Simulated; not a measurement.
# What PBE and CCSDT(Q) cost for N2

N2 has 2 atoms, and is taken here with a charge of −1 and with spin multiplicity 4, which need not be its ground state. A run at the CCSDT(Q)/aug-cc-pVTZ level (92 basis functions) took 63 s, on one NVIDIA H100 GPU and 2 threads of an AMD EPYC 7R13 (Zen 3). Every run below took under five minutes.

Neighbour distances: N–N 1.41 Å. Single points, computed with an electronic-structure code. Settings: aug-cc-pVTZ (92 functions); unrestricted.

| Method | Energy (hartree) | Correlation energy (hartree) | Wall time | Hardware | Notes |
| --- | --- | --- | --- | --- | --- |
| PBE | −109.21984 | – | 12 s | 1 × NVIDIA H100 + 2 threads, AMD EPYC 7R13 (Zen 3) |  |
| r²SCAN | −109.28875 | – | 2.3 s | 1 × NVIDIA H100 + 2 threads, AMD EPYC 7R13 (Zen 3) |  |
| HF | −108.77709 | – | 0.91 s | 1 thread, AMD EPYC 7R13 (Zen 3) |  |
| B3LYP | −109.34633 | – | 1.7 s | 1 × NVIDIA H100 + 2 threads, AMD EPYC 7R13 (Zen 3) |  |
| PBE0 | −109.21640 | – | 1.5 s | 1 × NVIDIA H100 + 2 threads, AMD EPYC 7R13 (Zen 3) |  |
| ωB97M-V | −109.30797 | – | 4.9 s | 1 × NVIDIA H100 + 2 threads, AMD EPYC 7R13 (Zen 3) |  |
| B2PLYP | −109.26233 | – | 1.8 s | 1 × NVIDIA H100 + 2 threads, AMD EPYC 7R13 (Zen 3) | 2 frozen orbitals |
| RPA@PBE | −109.31287 | −0.56256 | 8.5 s | 1 × NVIDIA H100 + 2 threads, AMD EPYC 7R13 (Zen 3) | 2 frozen orbitals |
| CCSD(T) | −109.13836 | −0.36126 | 37 s | 1 × NVIDIA H100 + 2 threads, AMD EPYC 7R13 (Zen 3) | 2 frozen orbitals |
| CCSDT(Q) | −109.14053 | −0.36343 | 63 s | 1 × NVIDIA H100 + 2 threads, AMD EPYC 7R13 (Zen 3) | 2 frozen orbitals |

No ratio to PBE is drawn for the higher levels, because of searches for a lower state. The highest filled level lies above zero in at least one run, where the extra charge is then held only by the finite basis. CCSDT(Q) lies 2.17 millihartree below CCSD(T).

The CCSDT(Q) run was launched with `dft run in.yaml --threads 2 --pin off --events-out ev --progress --plain --max-ram 16896MiB --backend cuda --devices 0, --max-vram 18GiB`.

Times are wall-clock times, each measured once on a shared host, where other jobs can slow it. Other jobs may have used the GPU too. The times of the program are those of a development build of December 2026. Unless noted, its times include a search for a lower state from other starts. The results hold for the settings shown, and need not be converged.
